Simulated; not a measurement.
# Hg3Se3 at 3 levels of theory: results, times and hardware

Hg3Se3 has 6 atoms, and is taken here with a charge of −1 and with spin multiplicity 2. A run at the PBE0-D4/def2-SVP level (192 basis functions) finished in 15 s, on 4 threads of an Arm Neoverse V1. Every run below took under a minute.

Neighbour distances: Hg–Se 2.54 Å. Single points, run with an electronic-structure code. Settings: def2-SVP (192 functions); unrestricted; no search from other starts; core potential. Hardware for each run: 4 threads of an Arm Neoverse V1.
- PBE-D4 (started from an earlier run): 7.5 s; energy −7663.50211 hartree
- PBE0-D4: 15 s; energy −7663.60253 hartree
- r²SCAN0-D4 (started from an earlier run): 29 s; energy −7664.44571 hartree

No ratio to PBE-D4 is drawn for PBE0-D4 or r²SCAN0-D4, because of different settings or a start from an earlier run. The highest filled level lies above zero in at least one run, where the extra charge is then held only by the finite basis.

The PBE0-D4 run was launched with `dft run in.yaml --threads 4 --pin off --events-out ev --progress --plain --max-ram 4787MiB`.

Each time is the wall time of a single run on a host shared with other jobs, which makes it rough. The times of the program are those of a development build of December 2026. Results belong to these settings; their convergence is not shown here.
